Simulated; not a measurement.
# How long does r²SCAN take for Cr2Sb?

The system is a crystal of composition Cr2Sb. A run at the r²SCAN level (3 atoms, 6×6×6 k mesh) took 20 s, on 1 thread of an Arm Neoverse V2. Every run below took under a minute.

Starting cell: 3 atoms, space group R-3m, edges of 5.542 Å, angles of 32.1°, 14.24 Å³ per atom. Relaxation of cell and atoms, run with an electronic-structure code. Settings: plane waves to 420 eV with PAW; a 6×6×6 k mesh; no spin polarisation. PBEsol took 27 s on 1 thread of an Arm Neoverse V1. Result: relaxed volume 15.38 Å³/atom, no gap.

Another cell: 3 atoms, space group R-3m, edges of 5.610 Å, angles of 31.8°, 14.50 Å³ per atom. Single point with forces, stress and populations, computed with an electronic-structure code. Settings: plane waves to 500 eV with PAW; a 6×6×6 k mesh; spin-polarised. r²SCAN took 20 s on 1 thread of an Arm Neoverse V2. Result: no gap, pressure 73.7 GPa, largest force 7.862 eV/Å, net moment 5.51 μB.

The forces show that the atoms are well away from equilibrium.

The r²SCAN run was launched with `dft run input.yaml --threads 1 --pin off --max-ram 2560MiB --backend cpu --events-out ev --progress --plain --runs-dir out`.

Times are wall-clock times, each measured once on a shared host, where other jobs can slow it. The program was a development build of December 2026, and later builds may differ in speed. Some runs may not have reached the lowest state. Results belong to these settings; their convergence is not shown here.
